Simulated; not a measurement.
The cost of calculations on Cd4H14Te4

Cd4H14Te4 has 22 atoms, and is taken here as neutral and with spin multiplicity 3, which need not be its ground state. A run at the PBE0-D4/def2-TZVP level (444 basis functions) took 6.5 s, on one NVIDIA H100 GPU and 2 threads of an AMD EPYC 7R13 (Zen 3).

Neighbour distances include: Cd–Te 2.83 to 3.17 Å, Cd–Cd 3.05 to 3.19 Å, Te–H 1.68 to 1.70 Å, Cd–H 1.69 to 1.92 Å. No bond of normal length joins Cd4H12Te4 and H2, which come within 2.40 Å. Single points, computed with an electronic-structure code. Settings: def2-TZVP (444 functions); unrestricted; no search from other starts; density fitting; core potential. Each run used one NVIDIA H100 GPU and 2 threads of an AMD EPYC 7R13 (Zen 3).

Method   Energy (hartree)  Wall time  Notes
PBE-D4   −1751.39681       5.5 s      started from an earlier run
PBE0-D4  −1751.42215       6.5 s

No ratio is drawn from the two times, since the runs differ in settings.

The PBE0-D4 run was launched with:
    dft run in.yaml --threads 2 --pin off --events-out ev --progress --plain --max-ram 31744MiB --backend cuda --devices 0, --max-vram 18GiB

Each time is the wall time of a single run on a shared host, where other jobs can slow it. Other jobs may have used the GPU too. The times of the program are those of a development build of December 2026. The results hold for the settings shown, and need not be converged.
